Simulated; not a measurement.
# The cost of calculations on AlSnSiPH2

AlSnSiPH2 (SMILES [AlH]1[Si]2=[SnH][P]12) has 6 atoms, and is taken here as neutral and with spin multiplicity 1. A run at the r²SCAN-D4/def2-SVP level (90 basis functions) finished in 2.9 s, on 1 thread of an Intel Xeon at 2.7 GHz.

Neighbour distances include: Sn–P 2.56 Å, Sn–Si 2.66 Å, Si–P 2.37 Å, Al–P 2.29 Å. Single points, run with an electronic-structure code. Each one ran with 1 thread of an Intel Xeon at 2.7 GHz.
- r²SCAN-D4 (def2-SVP, 90 functions; no search from other starts; core potential): 2.9 s; energy −1088.48408 hartree, HOMO–LUMO gap 1.62 eV
- HF (STO-3G, 56 functions): 2.0 s; energy −6825.84788 hartree

No cost ratio is given, since the runs differ in settings.

The r²SCAN-D4/def2-SVP run was launched with `dft run input.yaml --threads 1 --pin off --max-ram 2610MiB --events-out events.jsonl --progress --plain --runs-dir runs`.

Each time is the wall time of a single run on a shared host, where other jobs can slow it. The program was a development build of December 2026, and later builds may differ in speed. Unless noted, its times include a search for a lower state from other starts. The results hold for the settings shown, and need not be converged.
